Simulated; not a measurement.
# The cost of calculations on AlSiS

AlSiS has 3 atoms, and is taken here as neutral and with spin multiplicity 2. A run at the CCSDT(Q)/cc-pVTZ level (102 basis functions) took 45 s, on one NVIDIA H100 GPU and 2 threads of an AMD EPYC 7R13 (Zen 3).

Neighbour distances: Si–S 2.21 Å, Al–S 2.22 Å, Al–Si 2.36 Å. Single points, computed with an electronic-structure code. Settings: cc-pVTZ (102 functions); unrestricted.

| Method | Energy (hartree) | Correlation energy (hartree) | Dipole (D) | Wall time | Hardware | Notes |
| --- | --- | --- | --- | --- | --- | --- |
| PBE | −929.69183 | – | – | 6.5 s | 1 × NVIDIA H100 + 2 threads, AMD EPYC 7R13 (Zen 3) |  |
| B97M-V | −929.90746 | – | – | 16 s | 1 × NVIDIA H100 + 2 threads, AMD EPYC 7R13 (Zen 3) |  |
| r²SCAN | −930.05806 | – | 0.85 | 6.5 s | 1 × NVIDIA H100 + 2 threads, AMD EPYC 7R13 (Zen 3) | also forces |
| HF | −928.41234 | – | – | 10 s | 1 thread, AMD EPYC 7R13 (Zen 3) |  |
| B3LYP | −930.19096 | – | – | 3.2 s | 1 × NVIDIA H100 + 2 threads, AMD EPYC 7R13 (Zen 3) |  |
| PBE0 | −929.76717 | – | 0.95 | 2.8 s | 1 × NVIDIA H100 + 2 threads, AMD EPYC 7R13 (Zen 3) | also forces |
| ωB97M-V | −930.08848 | – | 1.18 | 7.0 s | 1 × NVIDIA H100 + 2 threads, AMD EPYC 7R13 (Zen 3) | also forces |
| B2PLYP | −929.77691 | – | – | 3.8 s | 1 × NVIDIA H100 + 2 threads, AMD EPYC 7R13 (Zen 3) | 15 frozen orbitals |
| RPA@PBE | −928.94720 | −0.56850 | – | 9.5 s | 1 × NVIDIA H100 + 2 threads, AMD EPYC 7R13 (Zen 3) | 15 frozen orbitals |
| CCSD(T) | −928.78036 | −0.36798 | – | 33 s | 1 × NVIDIA H100 + 2 threads, AMD EPYC 7R13 (Zen 3) | 15 frozen orbitals; also forces |
| CCSDT(Q) | −928.78386 | −0.37148 | – | 45 s | 1 × NVIDIA H100 + 2 threads, AMD EPYC 7R13 (Zen 3) | 15 frozen orbitals |

No ratio to PBE is drawn for the higher levels, because of different settings or searches for a lower state. CCSDT(Q) lies 3.50 millihartree below CCSD(T).

The CCSDT(Q) run was launched with `dft run in.yaml --threads 2 --pin off --events-out ev --progress --plain --max-ram 24576MiB --backend cuda --devices 0, --max-vram 18GiB`.

Times are wall-clock times, each measured once on a host shared with other jobs, which makes it rough. Other jobs may have used the GPU too. The times of the program are those of a development build of December 2026. Unless noted, its times include a search for a lower state from other starts. Results belong to these settings; their convergence is not shown here.
